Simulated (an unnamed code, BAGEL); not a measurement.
What r²SCAN and B3LYP cost for C3H2FO

C3H2FO (SMILES [O-]C1=C(F)C1) has 7 atoms, and is taken here with a charge of −1 and with spin multiplicity 1. A run at the B3LYP/cc-pVDZ level (80 basis functions) took 11 s in BAGEL, on 1 thread of an Arm Neoverse N1. Every run below took under a minute.

Neighbour distances: C–F 1.40 Å, C–O 1.24 Å, C–C 1.32 to 1.56 Å, C–H 1.10 Å. Single points, run with BAGEL 1.2.2. Settings: cc-pVDZ (80 functions); density fitting with qzvpp-jkfit. Each run used 1 thread of an Arm Neoverse N1.

Method  Energy (hartree)  HOMO–LUMO gap (eV)  Wall time
HF      −288.95855        12.52               1.7 s
B3LYP   −290.51148        5.64                11 s
PBE0    −290.20766        6.13                9.6 s

No ratio to HF is drawn for B3LYP or PBE0, because of a very short run. The highest filled level lies above zero in at least one run, where the extra charge is then held only by the finite basis.

Another geometry was used too. Neighbour distances: C–F 1.41 Å, C–O 1.24 Å, C–C 1.33 to 1.56 Å, C–H 1.10 Å. Single point, computed with the unnamed code. Settings: def2-SVPD (122 functions); no search from other starts. r²SCAN-D4 took 2.9 s on 2 threads of an Intel Xeon at 2.5 GHz (Skylake/Cascade Lake). Result: energy −290.17048 hartree, HOMO–LUMO gap 3.66 eV.

The highest filled level lies above zero in at least one run, where the extra charge is then held only by the finite basis.

The B3LYP/cc-pVDZ run was launched with:
    BAGEL_NUM_THREADS=1 BAGEL input.json > input.out

Times are wall-clock times, each measured once on a shared host, where other jobs can slow it. The times of the unnamed code are those of a development build of December 2026. The results hold for the settings shown, and need not be converged.
